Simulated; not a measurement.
# The cost of calculations on CHBCuSe

CHBCuSe (SMILES [CH+]=B[Se][Cu]) has 5 atoms, and is taken here with a charge of +1 and with spin multiplicity 1. A run at the r²SCAN-D4/def2-SVP level (96 basis functions) needed 2.3 s, on 2 threads of an Arm Neoverse V2. Every run below took under ten seconds.

Neighbour distances: Cu–Se 2.35 Å, B–Se 1.81 Å, B–C 1.36 Å, C–H 1.06 Å. Single points, run with an electronic-structure code. Each run used 2 threads of an Arm Neoverse V2.
- r²SCAN-D4 (def2-SVP, 96 functions; no search from other starts): 2.3 s; energy −4104.62141 hartree
- HF (STO-3G, 47 functions): 4.2 s; energy −4055.91632 hartree

No cost ratio is given, since the runs differ in settings.

The r²SCAN-D4/def2-SVP run was launched with `dft run input.yaml --threads 2 --pin off --max-ram 4350MiB --events-out events.jsonl --progress --plain --runs-dir runs`.

Each time is the wall time of a single run on a host shared with other jobs, which makes it rough. The times of the program are those of a development build of December 2026. Unless noted, its times include a search for a lower state from other starts. Results belong to these settings; their convergence is not shown here.
